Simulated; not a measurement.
# What SVWN5 and PBE0 cost for SiH2Se2Cl2

SiH2Se2Cl2 has 7 atoms, and is taken here with a charge of +1 and with spin multiplicity 2. A run at the PBE0/def2-SVPD level (176 basis functions) took 43 s, on 2 threads of an Arm Neoverse V1. Every run below took under a minute.

Neighbour distances: Si–Se 2.26 Å, Si–Cl 2.06 Å, Se–H 1.47 Å. Single point, computed with an electronic-structure code. Settings: def2-SVPD (176 functions); unrestricted. PBE0 took 43 s on 2 threads of an Arm Neoverse V1. Result: energy −6012.08338 hartree.

Another geometry was used too. Neighbour distances: Si–Se 2.26 Å, Si–Cl 2.04 Å, Se–H 1.47 Å. Single point, run with an electronic-structure code. Settings: def2-TZVP (219 functions); unrestricted. SVWN5 took 6.0 s on 4 threads of an Arm Neoverse V2. Result: energy −6003.15422 hartree.

The PBE0/def2-SVPD run was launched with `dft run input.yaml --threads 2 --pin off --max-ram 6090MiB --events-out events.jsonl --progress --plain --runs-dir runs`.

Times are wall-clock times, each measured once on a shared host, where other jobs can slow it. The program was a development build of December 2026, and later builds may differ in speed. Unless noted, its times include a search for a lower state from other starts. Results belong to these settings; their convergence is not shown here.
